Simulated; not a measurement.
# Timings for AlPNH6: HF and r²SCAN

AlPNH6 (SMILES [AlH2][NH][PH3+]) has 9 atoms, and is taken here with a charge of +1 and with spin multiplicity 1. A run at the r²SCAN-D4/def2-SVP level (80 basis functions) needed 1.3 s, on 2 threads of an Arm Neoverse V1. Every run below took under ten seconds.

Neighbour distances include: P–N 1.63 Å, Al–N 1.88 Å, P–H 1.37 to 1.38 Å, Al–H 1.52 to 1.53 Å. Single points, run with an electronic-structure code. Each run used 2 threads of an Arm Neoverse V1.

| Method | Basis | Energy (hartree) | Wall time | Notes |
| --- | --- | --- | --- | --- |
| r²SCAN-D4 | def2-SVP (80 functions) | −641.57608 | 1.3 s | no search from other starts |
| HF | STO-3G (29 functions) | −633.01256 | 0.10 s |  |

No cost ratio is given, since the runs differ in settings.

The r²SCAN-D4/def2-SVP run was launched with `dft run input.yaml --threads 2 --pin off --max-ram 4350MiB --events-out events.jsonl --progress --plain --runs-dir runs`.

Each time is the wall time of a single run on a host shared with other jobs, which makes it rough. The program was a development build of December 2026, and later builds may differ in speed. Unless noted, its times include a search for a lower state from other starts. Results belong to these settings; their convergence is not shown here.
